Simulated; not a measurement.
# What PBE and CCSD(T) cost for AlSiH6O

AlSiH6O has 9 atoms, and is taken here with a charge of +1 and with spin multiplicity 1. A run at the CCSD(T)/def2-TZVPP level (199 basis functions) finished in 41 s, on 2 threads of an Arm Neoverse V2. Every run below took under a minute.

Neighbour distances include: Al–Si 2.34 Å, Si–O 1.85 Å, Al–O 1.81 Å, Si–H 1.47 Å. No bond of normal length joins AlSiH4O and H2, which come within 2.30 Å. Single points, run with an electronic-structure code. Settings: def2-TZVPP (199 functions). Each one ran with 2 threads of an Arm Neoverse V2.
- PBE-D4: 2.3 s; energy −610.15965 hartree
- r²SCAN-D4: 4.9 s; energy −610.43891 hartree
- B3LYP-D4: 2.8 s; energy −610.59258 hartree
- PBE0-D4: 2.9 s; energy −610.21308 hartree, HOMO–LUMO gap 6.17 eV
- ωB97M-V: 9.0 s; energy −610.45561 hartree
- CCSD(T) (11 frozen orbitals): 41 s; energy −609.51807 hartree, correlation energy −0.51015 hartree

With matching settings and hardware, r²SCAN-D4 took about 2.2 times as long as PBE-D4, ωB97M-V about 4.0 times and CCSD(T) about 18 times.

The CCSD(T) run was launched with `dft run in.yaml --threads 2 --pin off --events-out ev --progress --plain --max-ram 4352MiB`.

Times are wall-clock times, each measured once on a shared host, where other jobs can slow it. The times of the program are those of a development build of December 2026. Unless noted, its times include a search for a lower state from other starts. The results hold for the settings shown, and need not be converged.
